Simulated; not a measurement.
# AlGeHBrF at 2 levels of theory: results, times and hardware

AlGeHBrF has 5 atoms, and is taken here with a charge of +1 and with spin multiplicity 2. A run at the CCSD(T)/def2-SVP level (101 basis functions) needed 22 s, on 2 threads of an Intel Xeon Platinum 8375C (Ice Lake). Every run below took under a minute.

Neighbour distances include: Ge–Br 2.81 Å, Al–Br 2.35 Å, Ge–F 2.18 Å, Al–F 1.75 Å. Single points, computed with an electronic-structure code. Settings: unrestricted. Hardware for each run: 2 threads of an Intel Xeon Platinum 8375C (Ice Lake).

| Method | Basis | Energy (hartree) | Correlation energy (hartree) | Wall time | Notes |
| --- | --- | --- | --- | --- | --- |
| MP2 | def2-TZVPP (183 functions) | −4990.41068 | −0.78980 | 8.1 s | 24 frozen orbitals |
| CCSD(T) | def2-SVP (101 functions) | −4989.51257 | −0.68300 | 22 s | 24 frozen orbitals |

No cost ratio is given, since the runs differ in settings.

The CCSD(T)/def2-SVP run was launched with `dft run input.yaml --threads 2 --pin off --max-ram 4350MiB --events-out events.jsonl --progress --plain --runs-dir runs`.

Each time is the wall time of a single run on a shared host, where other jobs can slow it. The times of the program are those of a development build of December 2026. Unless noted, its times include a search for a lower state from other starts. The results hold for the settings shown, and need not be converged.
